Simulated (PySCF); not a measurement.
# The cost of calculations on C6H8O

C6H8O (SMILES OCC1C=CC=C1) has 15 atoms, and is taken here as neutral and with spin multiplicity 1. An NMR calculation at the PBE0/pcSseg-1 level (159 basis functions) finished in 19 s in PySCF, on 1 thread of an Arm Neoverse V1. Every run below took under a minute.

Neighbour distances: C–O 1.40 Å, C–C 1.34 to 1.54 Å, O–H 0.96 Å, C–H 1.07 to 1.10 Å. NMR calculations, run with PySCF 2.14.0 (with in-house routines). Settings: pcSseg-1 (159 functions); density fitting. Hardware for each run: 1 thread of an Arm Neoverse V1.
- B97-D: 28 s; mean C shielding 68.4 ppm, mean H shielding 26.92 ppm, HOMO–LUMO gap 3.76 eV
- PBE0 (also field gradients): 19 s; mean C shielding 69.7 ppm, mean H shielding 26.79 ppm, HOMO–LUMO gap 5.72 eV

No cost ratio is given, since the runs differ in settings.

Each time is the wall time of a single run on a host shared with other jobs, which makes it rough. Results belong to these settings; their convergence is not shown here.
